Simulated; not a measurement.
# Timings for C4H5GeN: r²SCAN, CCSD(T) and more

C4H5GeN (SMILES C#C[CH]([GeH3])C#N) has 11 atoms, and is taken here as neutral and with spin multiplicity 1. A run at the CCSD(T)/def2-SVP level (127 basis functions) needed 34 s, on 2 threads of an Arm Neoverse V2. Every run below took under a minute.

Neighbour distances include: Ge–C 2.01 Å, C–N 1.16 Å, C–C 1.21 to 1.46 Å, Ge–H 1.53 to 1.54 Å. Single points, run with an electronic-structure code. Hardware for each run: 2 threads of an Arm Neoverse V2.
- MP2 (def2-TZVPP, 273 functions; 14 frozen orbitals): 12 s; energy −2285.25278 hartree, correlation energy −1.06452 hartree
- CCSD(T) (def2-SVP, 127 functions; 14 frozen orbitals): 34 s; energy −2284.65272 hartree, correlation energy −0.96566 hartree

No ratio is drawn from the two times, since the runs differ in settings.

Another geometry was used too. Neighbour distances include: Ge–C 2.01 Å, C–N 1.14 Å, C–C 1.20 to 1.45 Å, Ge–H 1.49 to 1.50 Å. Single point, run with an electronic-structure code. Settings: def2-SVP (127 functions); no search from other starts. r²SCAN-D4 took 3.3 s on 2 threads of an Arm Neoverse V2. Result: energy −2286.52758 hartree, HOMO–LUMO gap 6.30 eV.

The CCSD(T)/def2-SVP run was launched with `dft run input.yaml --threads 2 --pin off --max-ram 5220MiB --events-out events.jsonl --progress --plain --runs-dir runs`.

Each time is the wall time of a single run on a shared host, where other jobs can slow it. The times of the program are those of a development build of December 2026. Unless noted, its times include a search for a lower state from other starts. Results belong to these settings; their convergence is not shown here.
